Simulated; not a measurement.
# How long does B3LYP take for C4H12N2O2W?

C4H12N2O2W has 21 atoms, and is taken here with a charge of +1 and with spin multiplicity 2. A run at the B3LYP-D4/def2-TZVP level (360 basis functions) finished in 36 s, on 4 threads of an Arm Neoverse V2, building on an earlier run. Every run below took under a minute.

Neighbour distances: W–O 1.73 Å, W–N 1.96 Å, C–N 1.45 Å, C–H 1.10 to 1.11 Å. Single points, computed with an electronic-structure code. Settings: unrestricted; no search from other starts; core potential. Each run used 4 threads of an Arm Neoverse V2.
- PBE-D4 (def2-TZVP, 360 functions; started from an earlier run): 14 s; energy −486.30537 hartree
- B3LYP-D4 (def2-TZVP, 360 functions; started from an earlier run): 36 s; energy −486.78493 hartree
- HSE06 (def2-SVPD, 297 functions; also forces): 26 s; energy −485.73448 hartree
- PBE0-D4 (def2-TZVP, 360 functions): 38 s; energy −486.23982 hartree

No ratio to PBE-D4/def2-TZVP is drawn for B3LYP-D4/def2-TZVP, HSE06/def2-SVPD or PBE0-D4/def2-TZVP, because of different settings or a start from an earlier run.

The B3LYP-D4/def2-TZVP run was launched with `dft run in.yaml --threads 4 --pin off --events-out ev --progress --plain --max-ram 4787MiB`.

Each time is the wall time of a single run on a host shared with other jobs, which makes it rough. The times of the program are those of a development build of December 2026. Results belong to these settings; their convergence is not shown here.
